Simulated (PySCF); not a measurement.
# How long does PBE0 take for Si3PNH11?

Si3PNH11 has 16 atoms, and is taken here with a charge of +1 and with spin multiplicity 1. An NMR calculation at the PBE0/pcSseg-1 level (168 basis functions) needed 28 s in PySCF, on 1 thread of an Intel Xeon Platinum 8488C (Sapphire Rapids). Every run below took under a minute.

Neighbour distances: Si–P 2.33 Å, Si–N 1.70 to 1.82 Å, Si–H 1.40 to 1.58 Å. No bond of normal length joins Si3PNH8, H, H and H, which come within 1.65 Å. TDDFT calculation with polarisability, run with PySCF 2.14.0 (with in-house routines). Settings: def2-SVPD (204 functions); density fitting. ωB97X-D (5 singlets and 2 triplets) took 46 s on 1 thread of an Intel Xeon Platinum 8488C (Sapphire Rapids). Result: lowest singlet excitation 3.53 eV, HOMO–LUMO gap 7.24 eV.

The geometry is the same as above. NMR calculation with field gradients, run with PySCF 2.14.0 (with in-house routines). Settings: pcSseg-1 (168 functions); density fitting. PBE0 took 28 s on 1 thread of an Intel Xeon Platinum 8488C (Sapphire Rapids). Result: mean H shielding 23.19 ppm, HOMO–LUMO gap 3.68 eV.

Each time is the wall time of a single run on a shared host, where other jobs can slow it. Results belong to these settings; their convergence is not shown here.
